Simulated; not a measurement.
# The cost of calculations on C20H13F6NO4S4

C20H13F6NO4S4 has 48 atoms, and is taken here with a charge of −1 and with spin multiplicity 2. A run at the PBE0-D4/def2-SVP level (571 basis functions) took 19 s, on one NVIDIA H100 GPU and 2 threads of an AMD EPYC 7R13 (Zen 3). Every run below took under a minute.

Neighbour distances include: S–O 1.47 to 1.49 Å, N–S 1.64 to 1.65 Å, C–S 1.78 to 1.92 Å, C–F 1.33 to 1.35 Å. No bond of normal length joins C2F6NO4S2 and C18H13S2, which come within 2.25 Å. Single points, computed with an electronic-structure code. Settings: def2-SVP (571 functions); unrestricted; no search from other starts; density fitting. Hardware for each run: one NVIDIA H100 GPU and 2 threads of an AMD EPYC 7R13 (Zen 3).

| Method | Energy (hartree) | Wall time | Notes |
| --- | --- | --- | --- |
| PBE-D4 | −3313.05473 | 12 s | started from an earlier run |
| PBE0-D4 | −3313.17508 | 19 s |  |
| ωB97M-V | −3314.88239 | 40 s | started from an earlier run |

No ratio to PBE-D4 is drawn for PBE0-D4 or ωB97M-V, because of different settings or a start from an earlier run. The highest filled level lies above zero in at least one run, where the extra charge is then held only by the finite basis.

The PBE0-D4 run was launched with `dft run in.yaml --threads 2 --pin off --events-out ev --progress --plain --max-ram 32768MiB --backend cuda --devices 0, --max-vram 18GiB`.

Times are wall-clock times, each measured once on a host shared with other jobs, which makes it rough. Other jobs may have used the GPU too. The program was a development build of December 2026, and later builds may differ in speed. The results hold for the settings shown, and need not be converged.
